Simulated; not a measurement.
CH8BGaSi: results and run times by method

CH8BGaSi has 12 atoms, and is taken here as neutral and with spin multiplicity 1. A run at the CCSD(T)/def2-TZVPP level (264 basis functions) finished in 40 s, on 4 threads of an Intel Xeon 6975P-C (Granite Rapids). Every run below took under a minute.

Neighbour distances include: Ga–C 2.04 Å, Ga–B 2.54 Å, B–Si 2.02 Å, B–C 1.50 Å. Single points, computed with an electronic-structure code. Each run used 4 threads of an Intel Xeon 6975P-C (Granite Rapids).

Method        Basis                       Energy (hartree)  Correlation energy (hartree)  HOMO–LUMO gap (eV)  Dipole (D)  Wall time  Notes
LDA           def2-TZVPP (264 functions)  −2277.19556       –                             3.56                –           0.95 s
BLYP-D4       def2-TZVPP (264 functions)  −2282.14011       –                             3.77                –           1.4 s
B97M-V        def2-TZVPP (264 functions)  −2281.68093       –                             4.24                –           4.8 s
r²SCAN-D4     def2-TZVPP (264 functions)  −2282.02406       –                             4.35                2.07        2.6 s      also forces
CAM-B3LYP-D4  def2-TZVPP (264 functions)  −2282.19140       –                             8.12                –           2.7 s
HSE06-D4      def2-TZVPP (264 functions)  −2281.63288       –                             5.09                –           2.5 s
PBE0-D4       def2-TZVPP (264 functions)  −2281.64589       –                             5.86                –           2.0 s
PBE-QIDH      def2-TZVPP (264 functions)  −2281.20574       –                             –                   –           3.5 s      16 frozen orbitals
MP2           def2-QZVPP (513 functions)  −2280.35580       −0.91869                      –                   –           15 s       16 frozen orbitals
RPA@PBE       def2-TZVPP (264 functions)  −2280.46163       −1.14415                      –                   –           3.5 s      16 frozen orbitals
CCSD(T)       def2-TZVPP (264 functions)  −2280.10721       −0.72261                      –                   –           40 s       16 frozen orbitals

On like hardware and at like settings, PBE-QIDH/def2-TZVPP took about 2.6 times as long as BLYP-D4/def2-TZVPP, RPA@PBE/def2-TZVPP about 2.6 times and CCSD(T)/def2-TZVPP about 29 times. No ratio to BLYP-D4/def2-TZVPP is drawn for r²SCAN-D4/def2-TZVPP or MP2/def2-QZVPP, since the runs differ in settings.

The CCSD(T)/def2-TZVPP run was launched with:
    dft run in.yaml --threads 4 --pin off --events-out ev --progress --plain --max-ram 10444MiB

Each time is the wall time of a single run on a host shared with other jobs, which makes it rough. The times of the program are those of a development build of December 2026. Unless noted, its times include a search for a lower state from other starts. The results hold for the settings shown, and need not be converged.
